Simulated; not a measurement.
# CH8BGaGe at 8 levels of theory: results, times and hardware

CH8BGaGe has 12 atoms, and is taken here with a charge of +1 and with spin multiplicity 2. A run at the CCSD(T)/def2-TZVPP level (270 basis functions) needed 24 s, on one NVIDIA H100 GPU and 2 threads of an AMD EPYC 7R13 (Zen 3). Every run below took under a minute.

Neighbour distances include: Ga–Ge 2.46 Å, Ge–C 1.96 Å, Ga–B 2.06 Å, Ge–H 1.55 Å. Single points, computed with an electronic-structure code. Settings: unrestricted.

| Method | Basis | Energy (hartree) | Correlation energy (hartree) | Wall time | Hardware | Notes |
| --- | --- | --- | --- | --- | --- | --- |
| PBE-D4 | def2-TZVPP (270 functions) | −4068.57354 | – | 11 s | 2 threads, AMD EPYC 7R13 (Zen 3) |  |
| r²SCAN-D4 | def2-TZVPP (270 functions) | −4069.22196 | – | 20 s | 2 threads, AMD EPYC 7R13 (Zen 3) |  |
| B3LYP-D4 | def2-TZVPP (270 functions) | −4069.40987 | – | 18 s | 2 threads, AMD EPYC 7R13 (Zen 3) |  |
| PBE0-D4 | def2-TZVPP (270 functions) | −4068.68266 | – | 20 s | 2 threads, AMD EPYC 7R13 (Zen 3) |  |
| ωB97M-V | def2-TZVPP (270 functions) | −4068.99833 | – | 44 s | 2 threads, AMD EPYC 7R13 (Zen 3) |  |
| B2PLYP | def2-TZVPP (270 functions) | −4068.47408 | – | 30 s | 2 threads, AMD EPYC 7R13 (Zen 3) | 20 frozen orbitals |
| MP2 | def2-QZVPP (532 functions) | −4066.86624 | −1.26880 | 14 s | 1 × NVIDIA H100 + 2 threads, AMD EPYC 7R13 (Zen 3) | 20 frozen orbitals |
| CCSD(T) | def2-TZVPP (270 functions) | −4066.32826 | −0.81676 | 24 s | 1 × NVIDIA H100 + 2 threads, AMD EPYC 7R13 (Zen 3) | 20 frozen orbitals |

No ratio to PBE-D4/def2-TZVPP is drawn for the higher levels, because of different hardware or settings or searches for a lower state.

The CCSD(T)/def2-TZVPP run was launched with `dft run in.yaml --threads 2 --pin off --events-out ev --progress --plain --max-ram 32768MiB --backend cuda --devices 0, --max-vram 18GiB`.

Times are wall-clock times, each measured once on a host shared with other jobs, which makes it rough. Other jobs may have used the GPU too. The times of the program are those of a development build of December 2026. Unless noted, its times include a search for a lower state from other starts. The results hold for the settings shown, and need not be converged.
